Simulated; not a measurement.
# The cost of calculations on Si15C15Se

The system is a supercell of composition Si15C15Se with a charge of +1 per cell. A run at the HSE06 level (31 atoms, 1×1×1 shifted k mesh) needed 34 s, on one NVIDIA H100 GPU and 2 threads of an AMD EPYC 7R13 (Zen 3), building on an earlier run. Every run below took under a minute.

Cell: 31 atoms, edges of 7.586 Å, angles of 109.5°, 10.84 Å³ per atom. Single points with forces, computed with an electronic-structure code. Settings: a 1×1×1 shifted k mesh; spin-polarised; total moment held. Each run used one NVIDIA H100 GPU and 2 threads of an AMD EPYC 7R13 (Zen 3).

| Method | Basis | Gap (eV) | Largest force (eV/Å) | Net moment (μB) | Wall time | Notes |
| --- | --- | --- | --- | --- | --- | --- |
| LDA | PAW (an earlier set), 420 eV | 0.54 | 0.148 | 1.00 | 7.1 s |  |
| PBE | PAW (an earlier set), 550 eV | 0.86 | 0.004 | 1.00 | 12 s |  |
| r²SCAN | PAW (an earlier set), 500 eV | 1.54 | 0.520 | 1.00 | 4.2 s |  |
| HSE06 | PAW (an earlier set), 420 eV | – | 0.420 | – | 34 s | started from an earlier run; also populations, field gradients and analysis of states |

No ratio to PBE is drawn for r²SCAN or HSE06, since the runs differ in settings. At one k point in this cell, the results of HSE06 may be off.

Each time is the wall time of a single run on a shared host, where other jobs can slow it. Other jobs may have used the GPU too. The program was a development build of December 2026, and later builds may differ in speed. With spin, its times can include a search for a lower state. Gaps lie between the cell's highest filled and lowest empty level on the k mesh. The 1×1×1 mesh is coarse, and a denser one would cost more. Results belong to these settings; their convergence is not shown here.
